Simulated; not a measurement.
# How long does CCSD(T) take for CH7GaGeO?

CH7GaGeO (SMILES [CH3][GeH]([OH])[GaH2]) has 11 atoms, and is taken here as neutral and with spin multiplicity 1. A run at the CCSD(T)/def2-TZVPP level (256 basis functions) needed 5.2 min, on 4 threads of an Arm Neoverse V2. Every run below took under ten minutes.

Neighbour distances include: Ga–Ge 2.46 Å, Ge–O 1.80 Å, Ge–C 1.95 Å, Ge–H 1.56 Å. Single points, run with an electronic-structure code. Each one ran with 4 threads of an Arm Neoverse V2.

| Method | Basis | Energy (hartree) | Correlation energy (hartree) | HOMO–LUMO gap (eV) | Dipole (D) | Wall time | Notes |
| --- | --- | --- | --- | --- | --- | --- | --- |
| LDA | def2-TZVPP (256 functions) | −4112.32230 | – | 2.86 | – | 1.4 s |  |
| revPBE-D4 | def2-TZVPP (256 functions) | −4119.14856 | – | 3.06 | – | 2.4 s |  |
| B97M-V | def2-TZVPP (256 functions) | −4118.69067 | – | 3.38 | – | 12 s |  |
| r²SCAN-D4 | def2-TZVPP (256 functions) | −4119.38542 | – | 3.49 | 0.93 | 6.0 s | also forces |
| BHLYP-D4 | def2-TZVPP (256 functions) | −4119.36556 | – | 6.71 | – | 4.2 s |  |
| HSE06-D4 | def2-TZVPP (256 functions) | −4118.81763 | – | 4.18 | – | 4.3 s |  |
| PBE0-D4 | def2-TZVPP (256 functions) | −4118.82452 | – | 4.94 | – | 4.0 s |  |
| B2PLYP | def2-TZVPP (256 functions) | −4118.64150 | – | – | – | 7.0 s | 20 frozen orbitals |
| MP2 | def2-QZVPP (502 functions) | −4117.03458 | −1.45535 | – | – | 29 s | 20 frozen orbitals |
| RPA@PBE | def2-TZVPP (256 functions) | −4116.87268 | −1.46212 | – | – | 6.5 s | 20 frozen orbitals |
| CCSD(T) | def2-TZVPP (256 functions) | −4116.46484 | −0.97379 | – | – | 5.2 min | 20 frozen orbitals |

On like hardware and at like settings, B2PLYP/def2-TZVPP took about 4.8 times as long as LDA/def2-TZVPP, RPA@PBE/def2-TZVPP about 4.5 times and CCSD(T)/def2-TZVPP about 210 times. No ratio to LDA/def2-TZVPP is drawn for r²SCAN-D4/def2-TZVPP or MP2/def2-QZVPP, since the runs differ in settings.

The CCSD(T)/def2-TZVPP run was launched with `dft run in.yaml --threads 4 --pin off --events-out ev --progress --plain --max-ram 10444MiB`.

Times are wall-clock times, each measured once on a host shared with other jobs, which makes it rough. The program was a development build of December 2026, and later builds may differ in speed. Unless noted, its times include a search for a lower state from other starts. The results hold for the settings shown, and need not be converged.
